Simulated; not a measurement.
# What PBEsol and HSE06 cost for Ta35N60H

The system is a supercell of composition Ta35N60H with a charge of −2 per cell. A run at the HSE06 level (96 atoms, 1×1×1 k mesh) needed 2.7 min, on 8 threads of an AMD EPYC 7R43 (Zen 3), building on an earlier run. Every run below took under five minutes.

Cell: 96 atoms, edges of 11.632, 10.924 and 10.235 Å, angles of 90°, 90° and 110.8°, 12.67 Å³ per atom. Single points with forces, run with an electronic-structure code. Settings: a 1×1×1 k mesh; no spin polarisation. Each run used 8 threads of an AMD EPYC 7R43 (Zen 3).

| Method | Basis | Gap (eV) | Largest force (eV/Å) | Wall time | Notes |
| --- | --- | --- | --- | --- | --- |
| PBEsol | PAW (an earlier set), 420 eV | 1.00 | 0.019 | 5.1 s | started from an earlier run |
| r²SCAN | PAW (an earlier set), 500 eV | 1.24 | 0.549 | 20 s |  |
| HSE06 | PAW (an earlier set), 420 eV | 1.81 | 0.621 | 2.7 min | started from an earlier run; also populations and analysis of states |

No ratio to PBEsol is drawn for r²SCAN or HSE06, since the runs differ in settings. The gap is 0.81 eV wider with HSE06 than with PBEsol.

The HSE06 run was launched with `dft run input.yaml --threads 8 --pin off --max-ram 19783MiB --backend cpu --events-out ev --progress --plain --runs-dir out`.

Each time is the wall time of a single run on a host shared with other jobs, which makes it rough. The program was a development build of December 2026, and later builds may differ in speed. Gaps lie between the cell's highest filled and lowest empty level on the k mesh. Results belong to these settings; their convergence is not shown here.
